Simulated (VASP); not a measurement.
# Timings for TaAl3N4: PBE and r²SCAN

The system is a crystal of composition TaAl3N4. A run at the r²SCAN-D4 level (8 atoms, 12×12×4 k mesh) finished in 6.0 min in VASP, with 1 MPI rank on an Intel Xeon.

Cell: 8 atoms, space group P-6m2, edges of 2.880, 2.880 and 10.658 Å, angles of 90°, 90° and 120°, 9.57 Å³ per atom. Single points with forces and stress, computed with VASP 6.6.1. Settings: a 12×12×4 k mesh; no spin polarisation. Each one ran with 1 MPI rank on an Intel Xeon.

| Method | Basis | Gap (eV) | Pressure (GPa) | Largest force (eV/Å) | Wall time | Notes |
| --- | --- | --- | --- | --- | --- | --- |
| PBE | PAW (Al, N, Ta_pv), 600 eV | 0.02 | 0.0 | 0.049 | 90 s |  |
| r²SCAN-D4 | PAW (Al, N, Ta_pv), 660 eV | 0.43 | −7.3 | 0.274 | 6.0 min | also fields on a grid |

No ratio is drawn from the two times, since the runs differ in settings. The time of r²SCAN-D4 includes a first step with PBE, which took 89 s.

Each step of the r²SCAN-D4 run was launched with `mpirun -np 1 vasp_std > vasp.out`.

Each time is the wall time of a single run on a host shared with other jobs, which makes it rough. Gaps are read on the k mesh, which can miss the band edges. The results hold for the settings shown, and need not be converged.
